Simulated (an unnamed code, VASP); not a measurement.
# Timings for AgHgF3: r²SCAN

The system is a crystal of composition AgHgF3. A relaxation of cell and atoms at the r²SCAN+rVV10 level (10 atoms, 8×8×4 k mesh) finished in 1.9 min in the unnamed code, on 4 threads of an Arm Neoverse V2.

Starting cell: 10 atoms, space group Cmcm, edges of 5.484, 5.484 and 7.991 Å, angles of 90°, 90° and 142.6°, 14.61 Å³ per atom. Relaxation of cell and atoms, run with the unnamed code. Further output: fields on a grid. Settings: plane waves to 500 eV with PAW; an 8×8×4 k mesh; no spin polarisation. r²SCAN+rVV10 took 1.9 min on 4 threads of an Arm Neoverse V2. Result: relaxed volume 14.41 Å³/atom, gap 0.24 eV.

The cell is the same as at the start above. Single point with forces, stress and fields on a grid, computed with VASP 6.6.1. Settings: plane waves to 520 eV with PAW (Ag, F, Hg); a 6×6×4 k mesh; no spin polarisation; PBEsol with 1 MPI rank on an Intel Xeon Platinum 8488C (Sapphire Rapids). Result: no gap, pressure 0.3 GPa, largest force 0.081 eV/Å.

The r²SCAN+rVV10 run was launched with `dft run input.yaml --threads 4 --pin off --max-ram 4608MiB --backend cpu --events-out ev --progress --plain --runs-dir out`.

Each time is the wall time of a single run on a host shared with other jobs, which makes it rough. The times of the unnamed code are those of a development build of December 2026. Gaps are read on the k mesh, which can miss the band edges. Results belong to these settings; their convergence is not shown here.
